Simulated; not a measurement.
Timings for C3H7NO: LDA, CCSD(T) and more

C3H7NO (SMILES CC(O)=CN) has 12 atoms, and is taken here as neutral and with spin multiplicity 1. A run at the CCSD(T)/def2-TZVPP level (253 basis functions) finished in 1.9 min, on 4 threads of an AMD EPYC 7B13 (Zen 3).

Neighbour distances include: C–O 1.35 Å, C–N 1.43 Å, C–C 1.34 to 1.48 Å, O–H 0.98 Å. Single points, run with an electronic-structure code. Each run used 4 threads of an AMD EPYC 7B13 (Zen 3).

Method     Basis                       Energy (hartree)  Correlation energy (hartree)  HOMO–LUMO gap (eV)  Dipole (D)  Wall time  Notes
LDA        def2-TZVPP (253 functions)  −246.50906        –                             5.13                –           1.2 s
revPBE-D4  def2-TZVPP (253 functions)  −248.54578        –                             5.16                –           1.9 s
B97M-V     def2-TZVPP (253 functions)  −248.56419        –                             5.66                –           6.5 s
r²SCAN-D4  def2-TZVPP (253 functions)  −248.45578        –                             5.65                1.90        3.4 s      also forces
BHLYP-D4   def2-TZVPP (253 functions)  −248.45536        –                             8.85                –           2.6 s
HSE06-D4   def2-TZVPP (253 functions)  −248.30051        –                             6.43                –           2.7 s
PBE0-D4    def2-TZVPP (253 functions)  −248.31425        –                             7.20                –           2.5 s
PBE-QIDH   def2-TZVPP (253 functions)  −248.27048        –                             –                   –           4.6 s      5 frozen orbitals
MP2        def2-QZVPP (495 functions)  −248.10456        −1.01988                      –                   –           19 s       5 frozen orbitals
RPA@PBE    def2-TZVPP (253 functions)  −248.54509        −1.52370                      –                   –           4.8 s      5 frozen orbitals
CCSD(T)    def2-TZVPP (253 functions)  −248.09965        −1.02646                      –                   –           1.9 min    5 frozen orbitals

On like hardware and at like settings, PBE-QIDH/def2-TZVPP took about 3.8 times as long as LDA/def2-TZVPP, RPA@PBE/def2-TZVPP about 4.0 times and CCSD(T)/def2-TZVPP about 93 times. No ratio to LDA/def2-TZVPP is drawn for r²SCAN-D4/def2-TZVPP or MP2/def2-QZVPP, since the runs differ in settings.

The CCSD(T)/def2-TZVPP run was launched with:
    dft run in.yaml --threads 4 --pin off --events-out ev --progress --plain --max-ram 10444MiB

Times are wall-clock times, each measured once on a shared host, where other jobs can slow it. The program was a development build of December 2026, and later builds may differ in speed. Unless noted, its times include a search for a lower state from other starts. The results hold for the settings shown, and need not be converged.
